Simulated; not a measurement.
# The cost of calculations on TiBr3

The system is a crystal of composition TiBr3. A run at the r²SCAN level (8 atoms, 6×6×8 k mesh) needed 30 min, on 1 thread of an Arm Neoverse N1.

Cell: 8 atoms, space group P4/mbm, edges of 7.036, 7.036 and 5.142 Å, angles of 90°, 31.82 Å³ per atom. Single points with forces, stress, bands on a path, DOS, Bader charges and populations, computed with an electronic-structure code. Settings: a 6×6×8 k mesh; spin-polarised. Hardware for each run: 1 thread of an Arm Neoverse N1.
- PBE (plane waves to 420 eV with PAW; started from an earlier run): 9.7 min; no gap, pressure 0.0 GPa, largest force 0.002 eV/Å, net moment 2.00 μB
- r²SCAN (plane waves to 500 eV with PAW; also fields on a grid): 30 min; no gap, pressure 0.0 GPa, largest force 0.060 eV/Å, net moment 2.00 μB

No ratio is drawn from the two times, since the runs differ in settings.

The r²SCAN run was launched with `dft run input.yaml --threads 1 --pin off --max-ram 2560MiB --backend cpu --events-out ev --progress --plain --runs-dir out`.

Each time is the wall time of a single run on a host shared with other jobs, which makes it rough. The program was a development build of December 2026, and later builds may differ in speed. With spin, its times can include a search for a lower state. Some runs may not have reached the lowest state. The results hold for the settings shown, and need not be converged.
